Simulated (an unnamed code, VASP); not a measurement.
# What PBE and r²SCAN cost for CaPbF6

The system is a crystal of composition CaPbF6. A relaxation of cell and atoms at the r²SCAN+rVV10 level (8 atoms, 6×6×4 k mesh) took 41 min in VASP, with 1 MPI rank on an AMD EPYC (Zen 5).

Starting cell: 8 atoms, space group P4/mmm, edges of 3.504, 3.504 and 7.197 Å, angles of 90°, 11.04 Å³ per atom. Relaxation of cell and atoms, computed with VASP 6.6.1. Settings: plane waves to 660 eV with PAW (Ca_sv, F, Pb_d); a 6×6×4 k mesh; no spin polarisation. r²SCAN+rVV10 took 41 min with 1 MPI rank on an AMD EPYC (Zen 5). Result: relaxed volume 10.84 Å³/atom, no gap.

The time of r²SCAN+rVV10 includes a first relaxation with PBE, which took 7.5 min.

Starting cell: 8 atoms, space group P4/mmm, edges of 4.449, 4.449 and 6.292 Å, angles of 90°, 15.57 Å³ per atom. Relaxation of cell and atoms, computed with the unnamed code. Settings: plane waves to 420 eV with PAW; a 3×3×2 k mesh; no spin polarisation; PBE. Result: relaxed volume 11.49 Å³/atom, no gap.

Each step of the r²SCAN+rVV10 run was launched with `mpirun -np 1 vasp_std > vasp.out`.

Times are wall-clock times, each measured once on a host shared with other jobs, which makes it rough. The 3×3×2 mesh is coarse, and a denser one would cost more. The results hold for the settings shown, and need not be converged.
